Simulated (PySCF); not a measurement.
# What TPSS and B2PLYP cost for CH3F3Si

CH3F3Si (SMILES F[SiH2]C(F)F) has 8 atoms, and is taken here as neutral and with spin multiplicity 1. A run at the B2PLYP/cc-pVDZ level (89 basis functions) needed 40 s in PySCF, on 1 thread of an Intel Xeon at 2.5 GHz (Skylake/Cascade Lake). Every run below took under five minutes.

Neighbour distances include: Si–F 1.61 Å, Si–C 1.94 Å, C–F 1.36 Å, Si–H 1.45 Å. Single points, run with PySCF 2.14.0. Hardware for each run: 1 thread of an Intel Xeon at 2.5 GHz (Skylake/Cascade Lake).

| Method | Basis | Energy (hartree) | HOMO–LUMO gap (eV) | Dipole (D) | Wall time | Notes |
| --- | --- | --- | --- | --- | --- | --- |
| TPSS | 6-31G** (89 functions) | −628.98559 | 6.14 | 1.09 | 91 s | also forces |
| HF | def2-SVP (89 functions) | −626.53776 | 16.12 | 1.63 | 17 s | also forces |
| B3LYP | 6-31G* (85 functions) | −628.95632 | 7.86 | 1.17 | 61 s | Cartesian functions; also forces |
| PBE0 | def2-SVP (89 functions) | −628.15434 | 8.54 | 1.26 | 68 s | also forces |
| B2PLYP | cc-pVDZ (89 functions) | −628.58158 | – | – | 40 s | 9 frozen orbitals |

At the same numerical settings on the same kind of machine, PBE0/def2-SVP took about 4.0 times as long as HF/def2-SVP. No ratio to HF/def2-SVP is drawn for B3LYP/6-31G* or B2PLYP/cc-pVDZ, since the runs differ in settings.

The B2PLYP/cc-pVDZ run was launched with `OMP_NUM_THREADS=1 python calc.py`.

Times are wall-clock times, each measured once on a shared host, where other jobs can slow it. Results belong to these settings; their convergence is not shown here.
